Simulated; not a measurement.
# What PBEsol and HSE06 cost for ScAl31N32

The system is a supercell of composition ScAl31N32 with a charge of +1 per cell. A run at the HSE06 level (64 atoms, 1×1×1 shifted k mesh) finished in 8.2 min, on 7 threads of an Arm Neoverse V2.

Starting cell: 64 atoms, edges of 8.755 Å, angles of 90°, 10.49 Å³ per atom. Relaxation of the atoms, run with an electronic-structure code. Further output: populations. Settings: plane waves to 420 eV with PAW; a 1×1×1 shifted k mesh; spin-polarised; symmetry off. PBEsol took 48 s on 7 threads of an Arm Neoverse V2. Result: no gap, net moment 0.99 μB.

Cell: 64 atoms, edges of 8.755 Å, angles of 90°, 10.49 Å³ per atom. Its atoms' positions may differ from those above. Single point with forces, populations and analysis of states, computed with an electronic-structure code. Settings: plane waves to 420 eV with PAW; a 1×1×1 shifted k mesh; spin-polarised; symmetry off. HSE06 took 8.2 min on 7 threads of an Arm Neoverse V2. Result: gap 0.34 eV, largest force 0.424 eV/Å, net moment 1.00 μB.

At one k point in this cell, the results of HSE06 may be off.

The HSE06 run was launched with `dft run in.yaml --threads 7 --pin off --max-ram 13300MiB --runs-dir r --events-out ev --progress --plain`.

Each time is the wall time of a single run on a host shared with other jobs, which makes it rough. The program was a development build of December 2026, and later builds may differ in speed. With spin, its times can include a search for a lower state. Gaps lie between the cell's highest filled and lowest empty level on the k mesh. The 1×1×1 mesh is coarse, and a denser one would cost more. Results belong to these settings; their convergence is not shown here.
